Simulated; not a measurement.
# What r²SCAN and CCSD(T) cost for C5H8BF

C5H8BF (SMILES CC#CB(F)CC) has 15 atoms, and is taken here as neutral and with spin multiplicity 1. A run at the CCSD(T)/def2-SVP level (138 basis functions) took 27 s, on 4 threads of an Arm Neoverse V1. Every run below took under a minute.

Neighbour distances: B–F 1.34 Å, C–C 1.22 to 1.53 Å, B–C 1.53 to 1.57 Å, C–H 1.10 to 1.11 Å. Single points, run with an electronic-structure code. Each one ran with 4 threads of an Arm Neoverse V1.

| Method | Basis | Energy (hartree) | Correlation energy (hartree) | Wall time | Notes |
| --- | --- | --- | --- | --- | --- |
| MP2 | def2-TZVPP (329 functions) | −319.43944 | −1.16245 | 9.0 s | 7 frozen orbitals |
| CCSD(T) | def2-SVP (138 functions) | −318.94336 | −1.02982 | 27 s | 7 frozen orbitals |

No ratio is drawn from the two times, since the runs differ in settings.

Another geometry was used too. Neighbour distances: B–F 1.33 Å, C–C 1.21 to 1.53 Å, B–C 1.51 to 1.59 Å, C–H 1.09 to 1.10 Å. Single point, run with an electronic-structure code. Settings: def2-SVP (138 functions); no search from other starts. r²SCAN-D4 took 1.6 s on 4 threads of an Arm Neoverse V1. Result: energy −319.63885 hartree.

The CCSD(T)/def2-SVP run was launched with `dft run input.yaml --threads 4 --pin off --max-ram 7830MiB --events-out events.jsonl --progress --plain --runs-dir runs`.

Each time is the wall time of a single run on a shared host, where other jobs can slow it. The times of the program are those of a development build of December 2026. Unless noted, its times include a search for a lower state from other starts. The results hold for the settings shown, and need not be converged.
